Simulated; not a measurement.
How long does r²SCAN take for CH3OSe?

CH3OSe (SMILES [CH2][Se]O) has 6 atoms, and is taken here as neutral and with spin multiplicity 2. A run at the r²SCAN-D4/def2-SVP level (75 basis functions) took 3.6 s, on 1 thread of an Arm Neoverse V2.

Neighbour distances: Se–O 1.81 Å, C–Se 1.82 Å, O–H 0.96 Å, C–H 1.07 to 1.08 Å. Single points, run with an electronic-structure code. Settings: unrestricted. Hardware for each run: 1 thread of an Arm Neoverse V2.

Method     Basis                    Energy (hartree)  Wall time  Notes
r²SCAN-D4  def2-SVP (75 functions)  −2516.15057       3.6 s      no search from other starts
HF         STO-3G (31 functions)    −2486.44882       0.24 s

No cost ratio is given, since the runs differ in settings.

The r²SCAN-D4/def2-SVP run was launched with:
    dft run input.yaml --threads 1 --pin off --max-ram 2610MiB --events-out events.jsonl --progress --plain --runs-dir runs

Times are wall-clock times, each measured once on a shared host, where other jobs can slow it. The program was a development build of December 2026, and later builds may differ in speed. Unless noted, its times include a search for a lower state from other starts. The results hold for the settings shown, and need not be converged.
